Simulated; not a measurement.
# How long does r²SCAN take for LiAlSiO4?

The system is a periodic cell of composition LiAlSiO4. A run at the r²SCAN level (21 atoms, 5×2×5 k mesh) needed 2.4 min, on 1 thread of an Arm Neoverse V2. Every run below took under five minutes.

Cell: 21 atoms, space group P2, edges of 5.290, 11.322 and 5.300 Å, angles of 90°, 119.8° and 90°, 13.11 Å³ per atom. Single points with forces, stress, populations and field gradients, run with an electronic-structure code. Settings: a 5×2×5 k mesh; no spin polarisation. Hardware for each run: 1 thread of an Arm Neoverse V2.
- PBE (plane waves to 420 eV with PAW): 70 s; gap 4.74 eV, pressure −0.2 GPa, largest force 0.101 eV/Å
- r²SCAN (plane waves to 500 eV with PAW): 2.4 min; gap 5.25 eV, pressure −4.3 GPa, largest force 0.319 eV/Å

No cost ratio is given, since the runs differ in settings.

The r²SCAN run was launched with `dft run input.yaml --threads 1 --pin off --max-ram 2560MiB --backend cpu --events-out ev --progress --plain --runs-dir out`.

Times are wall-clock times, each measured once on a shared host, where other jobs can slow it. The times of the program are those of a development build of December 2026. Gaps are read on the k mesh, which can miss the band edges. Results belong to these settings; their convergence is not shown here.
